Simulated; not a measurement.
# Timings for Mg63ZrO64: PBE and r²SCAN

The system is a supercell of composition Mg63ZrO64 with a charge of +1 per cell. A run at the r²SCAN level (128 atoms, 1×1×1 k mesh) finished in 4.5 s, on one NVIDIA H100 GPU and 4 threads of an AMD EPYC 7R13 (Zen 3). Every run below took under ten seconds.

Cell: 128 atoms, edges of 12.033 Å, angles of 60°, 9.63 Å³ per atom. Single points with forces, run with an electronic-structure code. Settings: a 1×1×1 k mesh; spin-polarised; total moment held. Each one ran with one NVIDIA H100 GPU and 4 threads of an AMD EPYC 7R13 (Zen 3).
- PBE (plane waves to 420 eV with PAW (an earlier set); started from an earlier run): 2.4 s; gap 0.10 eV, largest force 0.016 eV/Å, net moment 1.00 μB
- r²SCAN (plane waves to 500 eV with PAW (an earlier set)): 4.5 s; gap 0.57 eV, largest force 0.414 eV/Å, net moment 1.00 μB

No cost ratio is given, since the runs differ in settings.

Times are wall-clock times, each measured once on a host shared with other jobs, which makes it rough. Other jobs may have used the GPU too. The times of the program are those of a development build of December 2026. With spin, its times can include a search for a lower state. Gaps lie between the cell's highest filled and lowest empty level on the k mesh. Results belong to these settings; their convergence is not shown here.
